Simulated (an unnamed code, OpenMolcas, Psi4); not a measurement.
# What PBE and CCSD(T) cost for GaOCl2

GaOCl2 (SMILES [O][Ga]([Cl])[Cl]) has 4 atoms, and is taken here as neutral and with spin multiplicity 2. A run at the CCSD(T)/aug-cc-pVDZ level (113 basis functions) finished in 4.7 min in the unnamed code, on 1 thread of an Arm Neoverse V2.

Neighbour distances: Ga–Cl 2.11 Å, Ga–O 1.79 Å. Single points, computed with the unnamed code. Settings: aug-cc-pVDZ (113 functions); unrestricted. Each run used 1 thread of an Arm Neoverse V2.

| Method | Energy (hartree) | Correlation energy (hartree) | Wall time | Notes |
| --- | --- | --- | --- | --- |
| BLYP | −2920.57363 | – | 42 s |  |
| PBE | −2919.77337 | – | 38 s |  |
| r²SCAN | −2920.41764 | – | 95 s |  |
| HF | −2917.20232 | – | 35 s |  |
| B3LYP | −2920.59673 | – | 53 s |  |
| PBE0 | −2919.89064 | – | 59 s |  |
| ωB97M-V | −2920.36245 | – | 5.7 min |  |
| PBE-QIDH | −2919.28782 | – | 95 s | 20 frozen orbitals |
| MP2 | −2917.72126 | −0.51894 | 27 s | 20 frozen orbitals |
| RPA@PBE | −2917.99761 | −0.85771 | 81 s | 20 frozen orbitals |
| CCSD(T) | −2917.77499 | −0.57267 | 4.7 min | 20 frozen orbitals |

No ratio to PBE is drawn for the higher levels, because of different settings or searches for a lower state. MP2 gives 91 % of the correlation energy of CCSD(T).

The geometry is the same as above. Single points, computed with Psi4 1.11. Settings: unrestricted.

| Method | Basis | Energy (hartree) | Correlation energy (hartree) | Dipole (D) | Hardware | Notes |
| --- | --- | --- | --- | --- | --- | --- |
| r²SCAN-D4 | def2-SVP (82 functions) | −2919.84002 | – | 0.50 | 1 thread, Intel Xeon at 2.5 GHz (Skylake/Cascade Lake) | density fitting |
| DSD-PBEP86 | aug-cc-pVDZ (113 functions) | −2918.86006 | – | – | 1 thread, Intel Xeon Platinum 8259CL (Cascade Lake) | 20 frozen orbitals; density fitting for correlation |
| MP2 | def2-TZVP (153 functions) | −2918.03059 | −0.76126 | – | 1 thread, Intel Xeon Platinum 8259CL (Cascade Lake) | 20 frozen orbitals; density fitting; density fitting for correlation |
| MP3 | aug-cc-pVDZ (113 functions) | −2917.75443 | −0.55210 | – | 1 thread, Intel Xeon Platinum 8259CL (Cascade Lake) | 20 frozen orbitals |

No ratio to r²SCAN-D4/def2-SVP is drawn for DSD-PBEP86/aug-cc-pVDZ, MP2/def2-TZVP or MP3/aug-cc-pVDZ, since the runs differ in hardware and settings.

The geometry is the same as above. Single points, run with OpenMolcas 26.06. Settings: aug-cc-pVDZ (113 functions); unrestricted. Each one ran with 1 thread of an Intel Xeon 6975P-C (Granite Rapids).

| Method | Energy (hartree) | Dipole (D) | Notes |
| --- | --- | --- | --- |
| PBE | −2919.77337 | 0.67 | also forces |
| r²SCAN | −2920.41751 | 0.54 |  |
| HF | −2917.20232 | 0.60 | also forces |
| B3LYP | −2920.59673 | 0.59 | also forces |

The CCSD(T)/aug-cc-pVDZ run was launched with `dft run job.yaml --threads 1 --pin off --max-ram 3480MiB --events-out events.jsonl --progress --plain --runs-dir runs`.

Times are wall-clock times, each measured once on a shared host, where other jobs can slow it. The unnamed code was a development build of December 2026, and later builds may differ in speed. Unless noted, its times include a search for a lower state from other starts. The results hold for the settings shown, and need not be converged.
